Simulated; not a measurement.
# What MP2 and CCSD(T) cost for InBSi2H3F

InBSi2H3F (SMILES F[B]1[SiH]=[SiH][InH]1) has 8 atoms, and is taken here as neutral and with spin multiplicity 1. A run at the CCSD(T)/def2-SVP level (105 basis functions) needed 8.4 s, on 2 threads of an Intel Xeon Platinum 8375C (Ice Lake). Every run below took under a minute.

Neighbour distances include: In–Si 2.58 Å, In–B 2.29 Å, Si–Si 2.20 Å, B–Si 1.98 Å. Single points, computed with an electronic-structure code. Settings: core potential. Each one ran with 2 threads of an Intel Xeon Platinum 8375C (Ice Lake).

| Method | Basis | Energy (hartree) | Correlation energy (hartree) | Wall time | Notes |
| --- | --- | --- | --- | --- | --- |
| MP2 | def2-TZVPP (238 functions) | −893.84394 | −0.86144 | 11 s | 16 frozen orbitals |
| CCSD(T) | def2-SVP (105 functions) | −893.22419 | −0.60329 | 8.4 s | 16 frozen orbitals |

No cost ratio is given, since the runs differ in settings.

The CCSD(T)/def2-SVP run was launched with `dft run input.yaml --threads 2 --pin off --max-ram 4350MiB --events-out events.jsonl --progress --plain --runs-dir runs`.

Each time is the wall time of a single run on a host shared with other jobs, which makes it rough. The program was a development build of December 2026, and later builds may differ in speed. Unless noted, its times include a search for a lower state from other starts. Results belong to these settings; their convergence is not shown here.
